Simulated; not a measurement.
# The cost of calculations on C2F2Si

C2F2Si (SMILES FC#C[Si]F) has 5 atoms, and is taken here as neutral and with spin multiplicity 1. A run at the CCSD(T)/def2-TZVP level (161 basis functions) needed 2.9 min, on 1 thread of an AMD EPYC (Zen 3). Every run below took under five minutes.

Neighbour distances: Si–F 1.63 Å, Si–C 1.85 Å, C–F 1.28 Å, C–C 1.22 Å. Single points, computed with an electronic-structure code. Each run used 1 thread of an AMD EPYC (Zen 3).

| Method | Basis | Energy (hartree) | Correlation energy (hartree) | HOMO–LUMO gap (eV) | Dipole (D) | Wall time | Notes |
| --- | --- | --- | --- | --- | --- | --- | --- |
| PBE0 | def2-TZVPD (197 functions) | −565.04250 | – | 4.74 | 1.51 | 18 s | also forces |
| CCSD(T) | def2-TZVP (161 functions) | −564.53646 | −0.93009 | – | – | 2.9 min | 9 frozen orbitals |

No cost ratio is given, since the runs differ in settings.

Another geometry was used too. Neighbour distances: Si–F 1.64 Å, Si–C 1.86 Å, C–F 1.29 Å, C–C 1.20 Å. Single point, run with an electronic-structure code. Settings: def2-SVP (74 functions); no search from other starts. r²SCAN-D4 took 4.5 s on 1 thread of an AMD EPYC (Zen 3). Result: energy −564.84770 hartree.

The CCSD(T)/def2-TZVP run was launched with `dft run input.yaml --threads 1 --pin off --max-ram 2610MiB --events-out events.jsonl --progress --plain --runs-dir runs`.

Times are wall-clock times, each measured once on a shared host, where other jobs can slow it. The program was a development build of December 2026, and later builds may differ in speed. Unless noted, its times include a search for a lower state from other starts. The results hold for the settings shown, and need not be converged.
